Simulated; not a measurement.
# C3H4O3 at 2 levels of theory: results, times and hardware

C3H4O3 (SMILES O=C1OCCO1) has 10 atoms, and is taken here as neutral and with spin multiplicity 3, which need not be its ground state. A run at the B3LYP-D4/def2-TZVP level (210 basis functions) finished in 15 s, on 4 threads of an Intel Xeon Platinum 8259CL (Cascade Lake).

Neighbour distances: C–O 1.19 to 1.43 Å, C–C 1.53 Å, C–H 1.09 Å. Single point with forces, run with an electronic-structure code. Settings: def2-TZVP (210 functions); unrestricted. B3LYP-D4 took 15 s on 4 threads of an Intel Xeon Platinum 8259CL (Cascade Lake). Result: energy −342.31338 hartree, dipole 3.87 D.

Another geometry was used too. Neighbour distances: C–O 1.18 to 1.41 Å, C–C 1.54 Å, C–H 1.09 Å. Single point, run with an electronic-structure code. Settings: def2-SVP (104 functions); unrestricted; no search from other starts. r²SCAN-D4 took 6.3 s on 2 threads of an Intel Xeon at 2.7 GHz. Result: energy −341.72157 hartree.

The B3LYP-D4/def2-TZVP run was launched with `dft run input.yaml --threads 4 --pin off --max-ram 11264MiB --backend cpu --events-out ev --progress --plain --runs-dir out`.

Each time is the wall time of a single run on a host shared with other jobs, which makes it rough. The times of the program are those of a development build of December 2026. Unless noted, its times include a search for a lower state from other starts. Results belong to these settings; their convergence is not shown here.
